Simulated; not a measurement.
# SnSiN2H7: results and run times by method

SnSiN2H7 has 11 atoms, and is taken here with a charge of +1 and with spin multiplicity 1. A run at the r²SCAN-D4/def2-SVP level (107 basis functions) took 1.1 s, on 2 threads of an Intel Xeon 6975P-C (Granite Rapids). Every run below took under ten seconds.

Neighbour distances include: Sn–N 2.47 to 2.61 Å, Si–N 1.65 Å, Sn–H 1.85 Å, Si–H 1.45 to 1.46 Å. Single points, computed with an electronic-structure code. Each one ran with 2 threads of an Intel Xeon 6975P-C (Granite Rapids).
- r²SCAN-D4 (def2-SVP, 107 functions; no search from other starts; core potential): 1.1 s; energy −617.06739 hartree, HOMO–LUMO gap 2.47 eV
- HF (STO-3G, 53 functions): 0.34 s; energy −6360.23341 hartree

No ratio is drawn from the two times, since the runs differ in settings.

The r²SCAN-D4/def2-SVP run was launched with `dft run input.yaml --threads 2 --pin off --max-ram 4350MiB --events-out events.jsonl --progress --plain --runs-dir runs`.

Times are wall-clock times, each measured once on a host shared with other jobs, which makes it rough. The program was a development build of December 2026, and later builds may differ in speed. Unless noted, its times include a search for a lower state from other starts. The results hold for the settings shown, and need not be converged.
